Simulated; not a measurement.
# The cost of calculations on ZrF5

The system is a crystal of composition ZrF5. A run at the r²SCAN level (12 atoms, 4×4×4 k mesh) finished in 45 s, on 1 thread of an Arm Neoverse V2. Every run below took under a minute.

Cell: 12 atoms, space group P4/mmm, edges of 5.953, 5.953 and 8.889 Å, angles of 90°, 26.25 Å³ per atom. Single points with forces and stress, run with an electronic-structure code. Settings: no spin polarisation. Each run used 1 thread of an Arm Neoverse V2.

| Method | Basis | k mesh | Gap (eV) | Pressure (GPa) | Largest force (eV/Å) | Wall time |
| --- | --- | --- | --- | --- | --- | --- |
| PBE | PAW, 420 eV | 2×2×2 | 3.54 | 0.0 | 0.005 | 4.9 s |
| r²SCAN | PAW, 500 eV | 4×4×4 | 4.40 | −1.2 | 0.648 | 45 s |

No ratio is drawn from the two times, since the runs differ in settings.

The r²SCAN run was launched with `dft run input.yaml --threads 1 --pin off --max-ram 2560MiB --backend cpu --events-out ev --progress --plain --runs-dir out`.

Times are wall-clock times, each measured once on a host shared with other jobs, which makes it rough. The program was a development build of December 2026, and later builds may differ in speed. Gaps are read on the k mesh, which can miss the band edges. The results hold for the settings shown, and need not be converged.
